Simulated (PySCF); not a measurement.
# C6H12O2 at 2 levels of theory: results, times and hardware

C6H12O2 (SMILES COC1CCC1OC) has 20 atoms, and is taken here as neutral and with spin multiplicity 1. An NMR calculation at the PBE0/pcSseg-1 level (196 basis functions) needed 24 s in PySCF, on 1 thread of an AMD EPYC 7B13 (Zen 3). Every run below took under a minute.

Neighbour distances: C–O 1.40 to 1.41 Å, C–C 1.54 to 1.55 Å, C–H 1.09 to 1.10 Å. NMR calculations, computed with PySCF 2.14.0 (with in-house routines). Settings: pcSseg-1 (196 functions); density fitting. Hardware for each run: 1 thread of an AMD EPYC 7B13 (Zen 3).

| Method | Mean C shielding (ppm) | Mean H shielding (ppm) | HOMO–LUMO gap (eV) | Wall time | Notes |
| --- | --- | --- | --- | --- | --- |
| KT3 | 133.2 | 28.61 | 6.31 | 23 s | continuum solvent, acetone |
| PBE0 | 136.0 | 28.74 | 8.36 | 24 s |  |

No cost ratio is given, since the runs differ in settings.

Times are wall-clock times, each measured once on a shared host, where other jobs can slow it. The results hold for the settings shown, and need not be converged.
